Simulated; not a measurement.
Timings for MgBNH4: PBE, CCSD(T) and more

MgBNH4 (SMILES [BH2][Mg][NH2]) has 7 atoms, and is taken here as neutral and with spin multiplicity 1. A run at the CCSD(T)/def2-TZVPP level (150 basis functions) finished in 13 s, on 2 threads of an Intel Xeon Platinum 8488C (Sapphire Rapids). Every run below took under a minute.

Neighbour distances: Mg–N 1.89 Å, Mg–B 2.27 Å, N–H 1.01 Å, B–H 1.20 Å. Single points, run with an electronic-structure code. Settings: def2-TZVPP (150 functions). Each run used 2 threads of an Intel Xeon Platinum 8488C (Sapphire Rapids).

Method     Energy (hartree)  Correlation energy (hartree)  HOMO–LUMO gap (eV)  Wall time  Notes
PBE-D4     −281.83269        –                             –                   0.85 s
r²SCAN-D4  −281.99337        –                             –                   1.4 s
B3LYP-D4   −282.11344        –                             –                   1.1 s
PBE0-D4    −281.86348        –                             3.97                1.1 s
ωB97M-V    −282.01879        –                             –                   3.5 s
CCSD(T)    −281.63772        −0.57208                      –                   13 s       3 frozen orbitals

At the same numerical settings on the same kind of machine, ωB97M-V took about 2.4 times as long as r²SCAN-D4, and CCSD(T) about 9.0 times.

The CCSD(T) run was launched with:
    dft run in.yaml --threads 2 --pin off --events-out ev --progress --plain --max-ram 4352MiB

Each time is the wall time of a single run on a host shared with other jobs, which makes it rough. The times of the program are those of a development build of December 2026. Unless noted, its times include a search for a lower state from other starts. The results hold for the settings shown, and need not be converged.
